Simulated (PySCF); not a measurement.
# How long does PBE0 take for C5H4F4O?

C5H4F4O (SMILES O=C(F)C1(C(F)(F)F)CC1) has 14 atoms, and is taken here as neutral and with spin multiplicity 1. An NMR calculation at the PBE0/pcSseg-1 level (190 basis functions) finished in 27 s in PySCF, on 1 thread of an Arm Neoverse V2. Every run below took under a minute.

Neighbour distances: C–F 1.34 to 1.35 Å, C–O 1.18 Å, C–C 1.48 to 1.52 Å, C–H 1.08 Å. NMR calculations, run with PySCF 2.14.0 (with in-house routines). Settings: density fitting. Hardware for each run: 1 thread of an Arm Neoverse V2.
- BP86 (def2-SVPD, 247 functions; also field gradients): 45 s; mean C shielding 118.9 ppm, mean H shielding 30.17 ppm, HOMO–LUMO gap 5.69 eV
- PBE (pcSseg-1, 190 functions): 31 s; mean C shielding 106.2 ppm, mean H shielding 30.07 ppm, HOMO–LUMO gap 5.72 eV
- PBE0 (pcSseg-1, 190 functions; also field gradients and fields on a grid): 27 s; mean C shielding 112.4 ppm, mean H shielding 30.10 ppm, HOMO–LUMO gap 8.57 eV

No ratio to PBE/pcSseg-1 is drawn for PBE0/pcSseg-1, since the runs differ in settings.

Each time is the wall time of a single run on a host shared with other jobs, which makes it rough. The results hold for the settings shown, and need not be converged.
